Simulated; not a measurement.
# How long does PBE0 take for As4S?

As4S has 5 atoms, and is taken here with a charge of +1 and with spin multiplicity 2. A run at the PBE0-D4/def2-TZVP level (229 basis functions) needed 18 s, on 4 threads of an Arm Neoverse V2. Every run below took under a minute.

Neighbour distances: As–As 2.48 to 2.50 Å, As–S 2.32 Å. Single points, computed with an electronic-structure code. Settings: def2-TZVP (229 functions); unrestricted; no search from other starts. Each run used 4 threads of an Arm Neoverse V2.

| Method | Energy (hartree) | Wall time | Notes |
| --- | --- | --- | --- |
| PBE-D4 | −9340.06946 | 7.0 s | started from an earlier run |
| r²SCAN-D4 | −9341.48310 | 22 s | started from an earlier run |
| PBE0-D4 | −9340.33011 | 18 s |  |

No ratio to PBE-D4 is drawn for r²SCAN-D4 or PBE0-D4, because of different settings or a start from an earlier run.

The PBE0-D4 run was launched with `dft run in.yaml --threads 4 --pin off --events-out ev --progress --plain --max-ram 4787MiB`.

Times are wall-clock times, each measured once on a host shared with other jobs, which makes it rough. The times of the program are those of a development build of December 2026. The results hold for the settings shown, and need not be converged.
